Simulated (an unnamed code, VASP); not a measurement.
The cost of calculations on BeZnSe2

The system is a crystal of composition BeZnSe2. A run at the G₀W₀@PBE level (4 atoms, 4×4×4 k mesh) took 38 min in VASP, with 1 MPI rank on an AMD EPYC (Zen 5).

Cell: 4 atoms, space group R3m, edges of 6.659 Å, angles of 33.4°, 19.95 Å³ per atom. Single points, computed with VASP 6.6.1. Settings: a 4×4×4 k mesh; no spin polarisation.

Method       Basis                              Gap (eV)  Pressure (GPa)  Largest force (eV/Å)  Wall time  Hardware                                                 Notes
PBE          PAW (Be, Se, Zn), 600 eV           2.28      2.0             0.188                 99 s       1 MPI rank, Intel Xeon Platinum 8481C (Sapphire Rapids)  also forces, stress and fields on a grid
r²SCAN       PAW (Be, Se, Zn), 660 eV           2.88      0.3             0.023                 6.4 min    1 MPI rank, Intel Xeon (Emerald Rapids)                  also forces and stress
HSE06        PAW (Be, Se, Zn), 520 eV           3.36      0.6             0.175                 55 min     1 MPI rank, Intel Xeon 6975P-C (Granite Rapids)          also forces and stress
G₀W₀@PBE     PAW (Be_GW, Se_GW, Zn_GW), 500 eV  3.45      –               –                     38 min     1 MPI rank, AMD EPYC (Zen 5)                             251 bands; screening to 120 eV; PRECFOCK = Fast
G₀W₀@PBEsol  PAW (Be_GW, Se_GW, Zn_GW), 500 eV  3.28      –               –                     11 min     1 MPI rank, Intel Xeon                                   43 bands; screening to 60 eV; PRECFOCK = Fast
G₀W₀@r²SCAN  PAW (Be_GW, Se_GW, Zn_GW), 500 eV  3.64      –               –                     56 min     1 MPI rank, AMD EPYC 9R45 (Zen 5)                        313 bands; screening to 140 eV; PRECFOCK = Fast

No ratio to PBE is drawn for the higher levels, since the runs differ in hardware and settings. The 3.45 eV of G₀W₀@PBE is a quasiparticle gap; its starting point has 2.26 eV. The times of r²SCAN and HSE06 include a first step with PBE, which took 93 s and 27 s. Of the 56 min for G₀W₀@r²SCAN, the GW step itself took 40 min.

Starting cell: 4 atoms, space group R3m, edges of 3.830, 3.830 and 6.634 Å, angles of 73.2°, 73.2° and 60°, 19.86 Å³ per atom. Relaxations of cell and atoms, run with the unnamed code. Settings: a 6×6×6 k mesh; no spin polarisation. Hardware for each run: 4 threads of an Intel Xeon 6975P-C (Granite Rapids).

Method  Basis        Relaxed volume (Å³/atom)  Gap (eV)
PBEsol  PAW, 420 eV  19.59                     2.23
r²SCAN  PAW, 500 eV  19.95                     2.89

Each step of the G₀W₀@PBE run was launched with:
    mpirun -np 1 vasp_std > vasp.out

Each time is the wall time of a single run on a host shared with other jobs, which makes it rough. Gaps are read on the k mesh, which can miss the band edges. Results belong to these settings; their convergence is not shown here.
